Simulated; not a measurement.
What PBEsol and HSE06 cost for NaGa31As32

The system is a supercell of composition NaGa31As32 with a charge of −2 per cell. A run at the HSE06 level (64 atoms, 1×1×1 shifted k mesh) finished in 39 s, on one NVIDIA GB200 GPU and 8 threads of an Arm Neoverse V2. Every run below took under a minute.

Cell: 64 atoms, edges of 11.320 Å, angles of 90°, 22.67 Å³ per atom. Single point with forces, populations and analysis of states, computed with an electronic-structure code. Settings: plane waves to 420 eV with PAW; a 1×1×1 shifted k mesh; no spin polarisation; symmetry off. HSE06 took 39 s on one NVIDIA GB200 GPU and 8 threads of an Arm Neoverse V2. Result: largest force 0.064 eV/Å.

At one k point in this cell, the results of HSE06 may be off.

Starting cell: 64 atoms, edges of 11.320 Å, angles of 90°, 22.67 Å³ per atom. Its atoms' positions may differ from those above. Relaxation of the atoms, run with an electronic-structure code. Further output: populations. Settings: plane waves to 420 eV with PAW; a 1×1×1 shifted k mesh; no spin polarisation; symmetry off. PBEsol took 4.7 s on one NVIDIA GB200 GPU and 8 threads of an Arm Neoverse V2. Result: gap 1.04 eV.

The HSE06 run was launched with:
    dft run in.yaml --threads 8 --pin off --max-ram 118750MiB --runs-dir r --events-out ev --progress --plain --backend cuda --devices 0, --max-vram 170GiB

Times are wall-clock times, each measured once on a shared host, where other jobs can slow it. Other jobs may have used the GPU too. The times of the program are those of a development build of December 2026. Gaps lie between the cell's highest filled and lowest empty level on the k mesh. The results hold for the settings shown, and need not be converged.
